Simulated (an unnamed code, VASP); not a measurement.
# YTe: results and run times by method

The system is a crystal of composition YTe. A run at the HSE06-D3(BJ) level (2 atoms, 4×4×4 k mesh) took 70 s in the unnamed code, on 1 thread of an Intel Xeon 6975P-C (Granite Rapids).

Starting cell: 2 atoms, space group P-6m2, edges of 4.109, 4.109 and 4.062 Å, angles of 90°, 90° and 120°, 29.70 Å³ per atom. Relaxations of cell and atoms, computed with VASP 6.6.1. Settings: no spin polarisation.
- LDA (plane waves to 500 eV with PAW (Te, Y_sv); 6×6×5 mesh): relaxed volume 27.62 Å³/atom, no gap
- PBE+U (plane waves to 500 eV with PAW (Te, Y_sv); 8×8×7 mesh; U = 6 eV on Y): relaxed volume 32.88 Å³/atom, no gap
- r²SCAN (plane waves to 600 eV with PAW (Te, Y_sv); 8×8×7 mesh): relaxed volume 29.71 Å³/atom, no gap

No ratio to PBE+U is drawn for r²SCAN, since the runs differ in hardware and settings.

Cell: 2 atoms, space group P-6m2, edges of 4.109, 4.109 and 4.062 Å, angles of 90°, 90° and 120°, 29.70 Å³ per atom. Single points with forces and stress, run with the unnamed code. Settings: no spin polarisation. Each one ran with 1 thread of an Intel Xeon 6975P-C (Granite Rapids).
- PBE (all-electron LAPW; 8×8×7 mesh): 9.9 s; no gap, pressure −0.2 GPa
- HSE06-D3(BJ) (plane waves to 270 eV with PAW with unfrozen cores; 4×4×4 mesh): 70 s; no gap, pressure −4.3 GPa

No cost ratio is given, since the runs differ in settings.

The HSE06-D3(BJ) run was launched with `dft run input.yaml --threads 1 --pin off --max-ram 3072MiB --backend cpu --events-out ev --progress --plain --runs-dir out`.

Times are wall-clock times, each measured once on a host shared with other jobs, which makes it rough. The unnamed code was a development build of December 2026, and later builds may differ in speed. Results belong to these settings; their convergence is not shown here.
